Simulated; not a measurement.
Timings for NS2F: r²SCAN, CCSD(T) and more

NS2F (SMILES N#SSF) has 4 atoms, and is taken here as neutral and with spin multiplicity 1. A run at the CCSD(T)/def2-TZVPP level (146 basis functions) needed 16 s, on 2 threads of an Intel Xeon at 2.7 GHz.

Neighbour distances: S–S 2.23 Å, S–F 1.63 Å, N–S 1.47 Å. Single points, computed with an electronic-structure code. Each one ran with 2 threads of an Intel Xeon at 2.7 GHz.

Method   Basis                       Energy (hartree)  Correlation energy (hartree)  HOMO–LUMO gap (eV)  Dipole (D)  Wall time  Notes
PBE0     def2-TZVPD (169 functions)  −950.53953        –                             4.07                0.92        3.3 s      also forces
CCSD(T)  def2-TZVPP (146 functions)  −949.77215        −0.86129                      –                   –           16 s       12 frozen orbitals

No cost ratio is given, since the runs differ in settings.

Another geometry was used too. Neighbour distances: S–S 2.20 Å, S–F 1.65 Å, N–S 1.44 Å. Single point, run with an electronic-structure code. Settings: def2-SVP (64 functions); no search from other starts. r²SCAN-D4 took 0.86 s on 2 threads of an Intel Xeon at 2.7 GHz. Result: energy −950.36210 hartree.

The CCSD(T)/def2-TZVPP run was launched with:
    dft run input.yaml --threads 2 --pin off --max-ram 4350MiB --events-out events.jsonl --progress --plain --runs-dir runs

Each time is the wall time of a single run on a shared host, where other jobs can slow it. The program was a development build of December 2026, and later builds may differ in speed. Unless noted, its times include a search for a lower state from other starts. Results belong to these settings; their convergence is not shown here.
